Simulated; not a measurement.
# Timings for Zn3Se3: PBE, RPA@PBE and more

Zn3Se3 has 6 atoms, and is taken here with a charge of +1 and with spin multiplicity 2. A run at the RPA@PBE/def2-SVP level (189 basis functions) needed 22 s, on 4 threads of an Arm Neoverse N1, building on an earlier run. Every run below took under five minutes.

Neighbour distances: Se–Se 2.43 Å, Zn–Se 2.31 to 2.54 Å, Zn–Zn 2.78 Å. Single points, run with an electronic-structure code. Settings: unrestricted; no search from other starts. Each run used 4 threads of an Arm Neoverse N1.

| Method | Basis | Energy (hartree) | Correlation energy (hartree) | Wall time | Notes |
| --- | --- | --- | --- | --- | --- |
| PBE-D4 | def2-SVP (189 functions) | −12539.21215 | – | 14 s | started from an earlier run; also forces |
| r²SCAN-D4 | def2-SVP (189 functions) | −12541.04278 | – | 27 s | started from an earlier run |
| HF | STO-3G (108 functions) | −12392.97820 | – | 2.1 min |  |
| BHLYP-D4 | def2-SVP (189 functions) | −12540.96912 | – | 27 s | started from an earlier run |
| LC-ωPBE | def2-SVP (189 functions) | −12539.36381 | – | 18 s | started from an earlier run |
| PBE0-D4 | def2-SVP (189 functions) | −12539.51752 | – | 17 s | started from an earlier run |
| MP2 | def2-SVP (189 functions) | −12532.80428 | −1.55369 | 30 s | 54 frozen orbitals; started from an earlier run |
| RPA@PBE | def2-SVP (189 functions) | −12533.21236 | −2.07044 | 22 s | 54 frozen orbitals; started from an earlier run |

No ratio to PBE-D4/def2-SVP is drawn for the higher levels, since the runs differ in settings. ⟨S²⟩ of the unrestricted determinant reaches 5.38, against 0.75 for a pure spin state.

The RPA@PBE/def2-SVP run was launched with `dft run in.yaml --threads 4 --pin off --events-out ev --progress --plain --max-ram 4787MiB`.

Times are wall-clock times, each measured once on a host shared with other jobs, which makes it rough. The times of the program are those of a development build of December 2026. Results belong to these settings; their convergence is not shown here.
